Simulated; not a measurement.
C2HAlLi: results and run times by method

C2HAlLi (SMILES [Li][C]#[C][AlH]) has 5 atoms, and is taken here as neutral and with spin multiplicity 2. A run at the CCSD(T)/def2-TZVP level (119 basis functions) finished in 16 s, on 2 threads of an Arm Neoverse V1. Every run below took under a minute.

Neighbour distances: Al–C 1.95 Å, C–C 1.23 Å, Li–C 1.86 Å, Al–H 1.62 Å. Single points, run with an electronic-structure code. Settings: unrestricted. Hardware for each run: 2 threads of an Arm Neoverse V1.

Method     Basis                    Energy (hartree)  Wall time  Notes
r²SCAN-D4  def2-SVP (60 functions)  −326.43717        1.8 s      no search from other starts
HF         STO-3G (25 functions)    −321.58829        0.32 s

No cost ratio is given, since the runs differ in settings. ⟨S²⟩ of the unrestricted determinant reaches 0.93, against 0.75 for a pure spin state.

Another geometry was used too. Neighbour distances: Al–C 1.89 Å, C–C 1.24 Å, Li–C 1.89 Å, Al–H 1.61 Å. Single point, computed with an electronic-structure code. Settings: def2-TZVP (119 functions); unrestricted. CCSD(T) (7 frozen orbitals) took 16 s on 2 threads of an Arm Neoverse V1. Result: energy −326.06766 hartree, correlation energy −0.42581 hartree.

The CCSD(T)/def2-TZVP run was launched with:
    dft run input.yaml --threads 2 --pin off --max-ram 4350MiB --events-out events.jsonl --progress --plain --runs-dir runs

Each time is the wall time of a single run on a shared host, where other jobs can slow it. The program was a development build of December 2026, and later builds may differ in speed. Unless noted, its times include a search for a lower state from other starts. Results belong to these settings; their convergence is not shown here.
